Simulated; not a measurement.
# How long does r²SCAN take for GeSi2HF2?

GeSi2HF2 (SMILES F[SiH](F)[Ge]#[Si]) has 6 atoms, and is taken here as neutral and with spin multiplicity 2. A run at the r²SCAN-D4/def2-SVP level (101 basis functions) needed 3.3 s, on 2 threads of an Intel Xeon 6975P-C (Granite Rapids). Every run below took under ten seconds.

Neighbour distances: Ge–Si 2.35 to 2.37 Å, Si–F 1.62 to 1.63 Å, Si–H 1.46 Å. Single points, computed with an electronic-structure code. Settings: unrestricted. Each one ran with 2 threads of an Intel Xeon 6975P-C (Granite Rapids).

| Method | Basis | Energy (hartree) | Wall time | Notes |
| --- | --- | --- | --- | --- |
| r²SCAN-D4 | def2-SVP (101 functions) | −2855.56672 | 3.3 s | no search from other starts |
| HF | STO-3G (47 functions) | −2819.53091 | 2.1 s |  |

No ratio is drawn from the two times, since the runs differ in settings. ⟨S²⟩ of the unrestricted determinant reaches 1.04, against 0.75 for a pure spin state.

The r²SCAN-D4/def2-SVP run was launched with `dft run input.yaml --threads 2 --pin off --max-ram 4350MiB --events-out events.jsonl --progress --plain --runs-dir runs`.

Times are wall-clock times, each measured once on a host shared with other jobs, which makes it rough. The times of the program are those of a development build of December 2026. Unless noted, its times include a search for a lower state from other starts. The results hold for the settings shown, and need not be converged.
